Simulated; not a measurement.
# What PBE and PBE0 cost for C10H2F12O5Ti

C10H2F12O5Ti has 30 atoms, and is taken here as neutral and with spin multiplicity 3, which need not be its ground state. A run at the PBE0-D4/def2-TZVP level (894 basis functions) took 14 s, on one NVIDIA H100 GPU and 2 threads of an AMD EPYC 7R13 (Zen 3). Every run below took under a minute.

Neighbour distances include: Ti–O 1.59 to 2.02 Å, C–F 1.33 to 1.34 Å, C–O 1.26 Å, C–C 1.40 to 1.53 Å. Single points, computed with an electronic-structure code. Settings: def2-TZVP (894 functions); unrestricted; no search from other starts; density fitting. Hardware for each run: one NVIDIA H100 GPU and 2 threads of an AMD EPYC 7R13 (Zen 3).

| Method | Energy (hartree) | Wall time | Notes |
| --- | --- | --- | --- |
| PBE-D4 | −2804.85765 | 16 s | started from an earlier run |
| r²SCAN-D4 | −2806.11601 | 12 s | started from an earlier run |
| PBE0-D4 | −2804.82451 | 14 s |  |

No ratio to PBE-D4 is drawn for r²SCAN-D4 or PBE0-D4, because of different settings or a start from an earlier run.

The PBE0-D4 run was launched with `dft run in.yaml --threads 2 --pin off --events-out ev --progress --plain --max-ram 32768MiB --backend cuda --devices 0, --max-vram 18GiB`.

Each time is the wall time of a single run on a host shared with other jobs, which makes it rough. Other jobs may have used the GPU too. The times of the program are those of a development build of December 2026. The results hold for the settings shown, and need not be converged.
